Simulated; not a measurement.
# How long does CCSD(T) take for C2H9ClOSi2?

C2H9ClOSi2 (SMILES [SiH3]O[SiH2]CCCl) has 15 atoms, and is taken here as neutral and with spin multiplicity 1. A run at the CCSD(T)/def2-SVP level (141 basis functions) finished in 25 s, on 4 threads of an Arm Neoverse V1.

Neighbour distances include: C–Cl 1.82 Å, Si–O 1.68 Å, Si–C 1.90 Å, C–C 1.52 Å. Single points, computed with an electronic-structure code. Hardware for each run: 4 threads of an Arm Neoverse V1.
- MP2 (def2-TZVPP, 345 functions; 18 frozen orbitals): 13 s; energy −1194.42342 hartree, correlation energy −1.02560 hartree
- CCSD(T) (def2-SVP, 141 functions; 18 frozen orbitals): 25 s; energy −1193.74789 hartree, correlation energy −0.90246 hartree

No cost ratio is given, since the runs differ in settings.

Another geometry was used too. Neighbour distances include: C–Cl 1.78 Å, Si–O 1.62 Å, Si–C 1.91 Å, C–C 1.51 Å. Single point, run with an electronic-structure code. Settings: def2-SVP (141 functions); no search from other starts. r²SCAN-D4 took 2.9 s on 4 threads of an Arm Neoverse V1. Result: energy −1195.49366 hartree.

The CCSD(T)/def2-SVP run was launched with `dft run input.yaml --threads 4 --pin off --max-ram 7830MiB --events-out events.jsonl --progress --plain --runs-dir runs`.

Times are wall-clock times, each measured once on a shared host, where other jobs can slow it. The times of the program are those of a development build of December 2026. Unless noted, its times include a search for a lower state from other starts. Results belong to these settings; their convergence is not shown here.
